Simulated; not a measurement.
The cost of calculations on EuNi2Ge2

The system is a crystal of composition EuNi2Ge2. A run at the r²SCAN level (5 atoms, 9×9×9 k mesh) needed 3.5 min, on 2 threads of an Arm Neoverse V1.

Cell: 5 atoms, space group I4/mmm, edges of 5.803 Å, angles of 138.6°, 138.6° and 60°, 16.94 Å³ per atom. Single points with forces, stress and bands on a path, run with an electronic-structure code. Settings: a 9×9×9 k mesh; spin-polarised.

Method  Basis              Gap (eV)  Pressure (GPa)  Largest force (eV/Å)  Net moment (μB)  Wall time  Hardware                                        Notes
LDA     all-electron LAPW  none      −6.8            0.118                 6.86             72 s       4 threads, Intel Xeon 6975P-C (Granite Rapids)
PBEsol  all-electron LAPW  none      −3.1            0.090                 6.87             69 s       4 threads, Intel Xeon 6975P-C (Granite Rapids)
r²SCAN  PAW, 500 eV        none      −0.4            0.009                 7.03             3.5 min    2 threads, Arm Neoverse V1                      also fields on a grid and band characters

No ratio to LDA is drawn for r²SCAN, since the runs differ in hardware and settings.

The r²SCAN run was launched with:
    dft run input.yaml --threads 2 --pin off --max-ram 5632MiB --backend cpu --events-out ev --progress --plain --runs-dir out

Each time is the wall time of a single run on a host shared with other jobs, which makes it rough. The times of the program are those of a development build of December 2026. With spin, its times can include a search for a lower state. Some runs may not have reached the lowest state. The results hold for the settings shown, and need not be converged.
